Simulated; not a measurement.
Timings for FeBiO3: PBE and r²SCAN

The system is a periodic cell of composition FeBiO3. A run at the r²SCAN level (5 atoms, 12×12×12 k mesh) needed 20 s, on 1 thread of an Intel Xeon 6975P-C (Granite Rapids). Every run below took under a minute.

Cell: 5 atoms, edges of 3.952 Å, angles of 89.6°, 12.34 Å³ per atom. Single points with forces and stress, computed with an electronic-structure code. Settings: a 12×12×12 k mesh; no spin polarisation.

Method  Basis        Gap (eV)  Pressure (GPa)  Wall time  Hardware                                       Notes
PBE+U   PAW, 420 eV  none      −14.9           53 s       1 thread, Arm Neoverse V1                      U = 5.3 eV on Fe; also fields on a grid
r²SCAN  PAW, 500 eV  none      −22.7           20 s       1 thread, Intel Xeon 6975P-C (Granite Rapids)

No ratio is drawn from the two times, since the runs differ in hardware and settings.

The r²SCAN run was launched with:
    dft run input.yaml --threads 1 --pin off --max-ram 2560MiB --backend cpu --events-out ev --progress --plain --runs-dir out

Times are wall-clock times, each measured once on a host shared with other jobs, which makes it rough. The times of the program are those of a development build of December 2026. Results belong to these settings; their convergence is not shown here.
